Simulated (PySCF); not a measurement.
# How long does G₀W₀@PBE0 take for GaBrF2?

The system is GaBrF2 in a periodic box. A run at the G₀W₀@PBE0 level (4 atoms, 1×1×1 k mesh) needed 47 s in PySCF, on 2 threads of an Intel Xeon at 2.7 GHz, building on an earlier run. Every run below took under five minutes.

Cell: 4 atoms, edges of 12.000, 11.000 and 13.000 Å, angles of 90°. Single points, computed with PySCF 2.14.0. Settings: Gaussian basis 6-31g* (all-electron); a 1×1×1 k mesh; no spin polarisation; integrals read from an earlier run. Each run used 2 threads of an Intel Xeon at 2.7 GHz.

| Method | Gap (eV) | Correlation energy (eV/atom) | Wall time | Notes |
| --- | --- | --- | --- | --- |
| RPA@PBE | – | −7.786 | 60 s | 20 frozen bands; time includes a second solve with a finite-size correction |
| G₀W₀@PBE0 | 11.51 | – | 47 s | 20 frozen bands |

No cost ratio is given, because of a start from an earlier run. The 11.51 eV of G₀W₀@PBE0 is a quasiparticle gap; its starting point has 7.12 eV.

The G₀W₀@PBE0 run was launched with `OMP_NUM_THREADS=2 python -u run.py > log`.

Times are wall-clock times, each measured once on a shared host, where other jobs can slow it. Gaps lie between the cell's highest filled and lowest empty level on the k mesh. The results hold for the settings shown, and need not be converged.
